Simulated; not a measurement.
# The cost of calculations on MnGa31P32

The system is a supercell of composition MnGa31P32 with a charge of +4 per cell. A run at the HSE06 level (64 atoms, 1×1×1 shifted k mesh) needed 42 s, on one NVIDIA GB200 GPU and 8 threads of an Arm Neoverse V2.

Cell: 64 atoms, edges of 10.877 Å, angles of 90°, 20.11 Å³ per atom. Single point with forces, populations and analysis of states, run with an electronic-structure code. Settings: plane waves to 420 eV with PAW; a 1×1×1 shifted k mesh; no spin polarisation; symmetry off. HSE06 took 42 s on one NVIDIA GB200 GPU and 8 threads of an Arm Neoverse V2. Result: largest force 0.307 eV/Å.

At one k point in this cell, the results of HSE06 may be off.

Starting cell: 64 atoms, edges of 10.877 Å, angles of 90°, 20.11 Å³ per atom. Its atoms' positions may differ from those above. Relaxation of the atoms, computed with an electronic-structure code. Further output: populations. Settings: plane waves to 420 eV with PAW; a 1×1×1 shifted k mesh; no spin polarisation; symmetry off. PBEsol took 4.2 s on one NVIDIA GB200 GPU and 8 threads of an Arm Neoverse V2. Result: gap 0.28 eV.

The HSE06 run was launched with `dft run in.yaml --threads 8 --pin off --max-ram 118750MiB --runs-dir r --events-out ev --progress --plain --backend cuda --devices 0, --max-vram 170GiB`.

Times are wall-clock times, each measured once on a shared host, where other jobs can slow it. Other jobs may have used the GPU too. The times of the program are those of a development build of December 2026. Gaps lie between the cell's highest filled and lowest empty level on the k mesh. Results belong to these settings; their convergence is not shown here.
